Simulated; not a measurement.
# How long does r²SCAN take for IrGa?

The system is a crystal of composition IrGa. A run at the r²SCAN level (8 atoms, 3×3×5 k mesh) finished in 11 s, on 1 thread of an Intel Xeon 6975P-C (Granite Rapids). Every run below took under ten minutes.

Starting cell: 8 atoms, space group Pnma, edges of 6.282, 2.968 and 6.526 Å, angles of 90°, 15.21 Å³ per atom. Relaxation of cell and atoms, run with an electronic-structure code. Settings: plane waves to 420 eV with PAW; a 6×10×6 k mesh; no spin polarisation. PBE took 6.1 min on 1 thread of an Arm Neoverse V1. Result: relaxed volume 15.21 Å³/atom, no gap.

Another cell: 8 atoms, space group Pnma, edges of 6.196, 6.070 and 3.313 Å, angles of 90°, 15.58 Å³ per atom. Single point with forces, stress and fields on a grid, computed with an electronic-structure code. Settings: plane waves to 500 eV with PAW; a 3×3×5 k mesh; no spin polarisation. r²SCAN took 11 s on 1 thread of an Intel Xeon 6975P-C (Granite Rapids). Result: no gap, pressure −0.6 GPa, largest force 1.154 eV/Å.

The forces show that the atoms are well away from equilibrium.

The r²SCAN run was launched with `dft run input.yaml --threads 1 --pin off --max-ram 2560MiB --backend cpu --events-out ev --progress --plain --runs-dir out`.

Each time is the wall time of a single run on a host shared with other jobs, which makes it rough. The times of the program are those of a development build of December 2026. The results hold for the settings shown, and need not be converged.
